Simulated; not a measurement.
# How long does CCSD(T) take for CH4GeS?

CH4GeS has 7 atoms, and is taken here as neutral and with spin multiplicity 1. A run at the CCSD(T)/def2-TZVPP level (177 basis functions) needed 52 s, on 2 threads of an Arm Neoverse V2.

Neighbour distances include: Ge–S 2.32 Å, Ge–C 1.90 Å, C–S 1.84 Å, Ge–H 1.54 to 1.55 Å. Single points, computed with an electronic-structure code. Settings: def2-TZVPP (177 functions). Each run used 2 threads of an Arm Neoverse V2.

| Method | Energy (hartree) | Correlation energy (hartree) | HOMO–LUMO gap (eV) | Wall time | Notes |
| --- | --- | --- | --- | --- | --- |
| PBE-D4 | −2515.09467 | – | – | 1.9 s |  |
| r²SCAN-D4 | −2515.56895 | – | – | 4.3 s |  |
| B3LYP-D4 | −2515.70089 | – | – | 2.9 s |  |
| PBE0-D4 | −2515.18108 | – | 4.36 | 2.7 s |  |
| ωB97M-V | −2515.45925 | – | – | 10 s |  |
| CCSD(T) | −2513.66508 | −0.66733 | – | 52 s | 15 frozen orbitals |

On like hardware and at like settings, r²SCAN-D4 took about 2.3 times as long as PBE-D4, ωB97M-V about 5.4 times and CCSD(T) about 28 times.

The CCSD(T) run was launched with `dft run in.yaml --threads 2 --pin off --events-out ev --progress --plain --max-ram 4352MiB`.

Times are wall-clock times, each measured once on a shared host, where other jobs can slow it. The times of the program are those of a development build of December 2026. Unless noted, its times include a search for a lower state from other starts. The results hold for the settings shown, and need not be converged.
